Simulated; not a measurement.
Nb2Tc: results and run times by method

The system is a crystal of composition Nb2Tc. A run at the r²SCAN level (3 atoms, 14×14×14 k mesh) took 3.7 min, on 1 thread of an Arm Neoverse N1. Every run below took under five minutes.

Cell: 3 atoms, space group Fmmm, edges of 2.831, 2.831 and 6.945 Å, angles of 97.6°, 97.6° and 110.6°, 16.89 Å³ per atom. Single points with forces, stress, Bader charges and fields on a grid, run with an electronic-structure code. Settings: plane waves to 600 eV with PAW; a 14×14×14 k mesh; no spin polarisation. Hardware for each run: 1 thread of an Arm Neoverse N1.

Method  Gap (eV)  Pressure (GPa)  Largest force (eV/Å)  Wall time
PBE     none      −0.7            0.075                 2.1 min
r²SCAN  none      −2.8            0.037                 3.7 min

No cost ratio is given, since the runs differ in settings.

The r²SCAN run was launched with:
    dft run input.yaml --threads 1 --pin off --max-ram 2560MiB --backend cpu --events-out ev --progress --plain --runs-dir out

Times are wall-clock times, each measured once on a shared host, where other jobs can slow it. The program was a development build of December 2026, and later builds may differ in speed. The results hold for the settings shown, and need not be converged.
